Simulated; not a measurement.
# The cost of calculations on CuBHSO2F

CuBHSO2F has 7 atoms, and is taken here as neutral and with spin multiplicity 1. A run at the r²SCAN-D4/def2-SVP level (110 basis functions) finished in 2.6 s, on 2 threads of an Arm Neoverse V2.

Neighbour distances include: Cu–S 2.18 Å, Cu–O 1.77 Å, Cu–B 2.69 Å, S–O 1.64 Å. Single points, run with an electronic-structure code. Each one ran with 2 threads of an Arm Neoverse V2.

| Method | Basis | Energy (hartree) | Wall time | Notes |
| --- | --- | --- | --- | --- |
| r²SCAN-D4 | def2-SVP (110 functions) | −2313.82634 | 2.6 s | no search from other starts |
| HF | STO-3G (48 functions) | −2284.38901 | 1.4 s |  |

No cost ratio is given, since the runs differ in settings.

The r²SCAN-D4/def2-SVP run was launched with `dft run input.yaml --threads 2 --pin off --max-ram 4350MiB --events-out events.jsonl --progress --plain --runs-dir runs`.

Times are wall-clock times, each measured once on a host shared with other jobs, which makes it rough. The times of the program are those of a development build of December 2026. Unless noted, its times include a search for a lower state from other starts. The results hold for the settings shown, and need not be converged.
